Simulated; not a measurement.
B6P4F6: results and run times by method

B6P4F6 has 16 atoms, and is taken here with a charge of −1 and with spin multiplicity 2. A run at the PBE0-D4/def2-SVP level (240 basis functions) took 16 s, on 4 threads of an AMD EPYC 7B13 (Zen 3). Every run below took under a minute.

Neighbour distances: B–P 1.93 to 1.97 Å, B–F 1.34 Å. Single points, run with an electronic-structure code. Settings: def2-SVP (240 functions); unrestricted; no search from other starts. Each run used 4 threads of an AMD EPYC 7B13 (Zen 3).

Method   Energy (hartree)  Wall time  Notes
PBE-D4   −2111.68948       9.5 s      started from an earlier run
PBE0-D4  −2111.81378       16 s

No ratio is drawn from the two times, since the runs differ in settings.

The PBE0-D4 run was launched with:
    dft run in.yaml --threads 4 --pin off --events-out ev --progress --plain --max-ram 6963MiB

Each time is the wall time of a single run on a host shared with other jobs, which makes it rough. The times of the program are those of a development build of December 2026. The results hold for the settings shown, and need not be converged.
